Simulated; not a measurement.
# C5H9BOSi at 2 levels of theory: results, times and hardware

C5H9BOSi (SMILES COC1=CBC=C1[SiH3]) has 17 atoms, and is taken here as neutral and with spin multiplicity 1. A run at the r²SCAN-D4/def2-SVP level (161 basis functions) took 5.1 s, on 2 threads of an Arm Neoverse V1. Every run below took under ten seconds.

Neighbour distances include: Si–C 1.88 Å, C–O 1.34 to 1.41 Å, C–C 1.34 to 1.51 Å, B–C 1.52 to 1.59 Å. Single points, computed with an electronic-structure code. Each one ran with 2 threads of an Arm Neoverse V1.

| Method | Basis | Energy (hartree) | HOMO–LUMO gap (eV) | Wall time | Notes |
| --- | --- | --- | --- | --- | --- |
| r²SCAN-D4 | def2-SVP (161 functions) | −584.92518 | 1.77 | 5.1 s | no search from other starts |
| HF | STO-3G (53 functions) | −576.02025 | – | 0.40 s |  |

No ratio is drawn from the two times, since the runs differ in settings.

The r²SCAN-D4/def2-SVP run was launched with `dft run input.yaml --threads 2 --pin off --max-ram 5220MiB --events-out events.jsonl --progress --plain --runs-dir runs`.

Times are wall-clock times, each measured once on a shared host, where other jobs can slow it. The times of the program are those of a development build of December 2026. Unless noted, its times include a search for a lower state from other starts. The results hold for the settings shown, and need not be converged.
